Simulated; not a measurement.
# Timings for BSi2H7O2: RPBE and PBE0

BSi2H7O2 has 12 atoms, and is taken here with a charge of +1 and with spin multiplicity 2. A run at the PBE0/def2-SVPD level (170 basis functions) took 57 s, on 2 threads of an Intel Xeon Platinum 8375C (Ice Lake).

Neighbour distances: Si–O 1.68 Å, B–O 1.35 to 1.36 Å, Si–H 1.49 Å, B–H 1.21 Å. Single point, run with an electronic-structure code. Settings: def2-SVPD (170 functions); unrestricted. PBE0 took 57 s on 2 threads of an Intel Xeon Platinum 8375C (Ice Lake). Result: energy −757.49524 hartree.

Another geometry was used too. Neighbour distances: Si–O 1.65 to 1.66 Å, B–O 1.35 to 1.36 Å, Si–H 1.48 to 1.49 Å, B–H 1.20 Å. Single point with forces, run with an electronic-structure code. Settings: cc-pVTZ-DK (256 functions); unrestricted. RPBE-D4 took 52 s on 4 threads of an Arm Neoverse V2. Result: energy −759.65089 hartree.

The PBE0/def2-SVPD run was launched with `dft run input.yaml --threads 2 --pin off --max-ram 5220MiB --events-out events.jsonl --progress --plain --runs-dir runs`.

Times are wall-clock times, each measured once on a shared host, where other jobs can slow it. The program was a development build of December 2026, and later builds may differ in speed. Unless noted, its times include a search for a lower state from other starts. Results belong to these settings; their convergence is not shown here.
